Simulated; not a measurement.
# BPNH5S2 at 11 levels of theory: results, times and hardware

BPNH5S2 has 10 atoms, and is taken here as neutral and with spin multiplicity 1. A run at the CCSD(T)/def2-TZVPP level (258 basis functions) took 2.0 min, on 4 threads of an Arm Neoverse V2. Every run below took under five minutes.

Neighbour distances include: S–S 2.05 Å, P–S 2.38 Å, P–N 1.65 Å, B–S 1.98 Å. Single points, run with an electronic-structure code. Each run used 4 threads of an Arm Neoverse V2.

| Method | Basis | Energy (hartree) | Correlation energy (hartree) | HOMO–LUMO gap (eV) | Dipole (D) | Wall time | Notes |
| --- | --- | --- | --- | --- | --- | --- | --- |
| BLYP-D4 | def2-TZVPP (258 functions) | −1220.42517 | – | 3.47 | – | 2.2 s |  |
| revPBE-D4 | def2-TZVPP (258 functions) | −1220.24618 | – | 3.52 | – | 2.0 s |  |
| B97M-V | def2-TZVPP (258 functions) | −1220.15333 | – | 4.03 | – | 9.5 s |  |
| r²SCAN-D4 | def2-TZVPP (258 functions) | −1220.31837 | – | 3.87 | 2.83 | 5.5 s | also forces |
| HSE06-D4 | def2-TZVPP (258 functions) | −1219.92019 | – | 4.77 | – | 3.5 s |  |
| LC-ωPBE | def2-TZVPP (258 functions) | −1220.04712 | – | 10.30 | – | 2.6 s |  |
| PBE0-D4 | def2-TZVPP (258 functions) | −1219.94699 | – | 5.55 | – | 3.2 s |  |
| B2PLYP | def2-TZVPP (258 functions) | −1219.98792 | – | – | – | 5.5 s | 17 frozen orbitals |
| MP2 | def2-QZVPP (474 functions) | −1218.85795 | −0.90713 | – | – | 20 s | 17 frozen orbitals |
| RPA@PBE | def2-TZVPP (258 functions) | −1219.25966 | −1.41367 | – | – | 4.7 s | 17 frozen orbitals |
| CCSD(T) | def2-TZVPP (258 functions) | −1218.85423 | −0.93959 | – | – | 2.0 min | 17 frozen orbitals |

At the same numerical settings on the same kind of machine, B2PLYP/def2-TZVPP took about 2.5 times as long as BLYP-D4/def2-TZVPP, RPA@PBE/def2-TZVPP about 2.1 times and CCSD(T)/def2-TZVPP about 55 times. No ratio to BLYP-D4/def2-TZVPP is drawn for r²SCAN-D4/def2-TZVPP or MP2/def2-QZVPP, since the runs differ in settings.

The CCSD(T)/def2-TZVPP run was launched with `dft run in.yaml --threads 4 --pin off --events-out ev --progress --plain --max-ram 10444MiB`.

Times are wall-clock times, each measured once on a shared host, where other jobs can slow it. The program was a development build of December 2026, and later builds may differ in speed. Unless noted, its times include a search for a lower state from other starts. The results hold for the settings shown, and need not be converged.
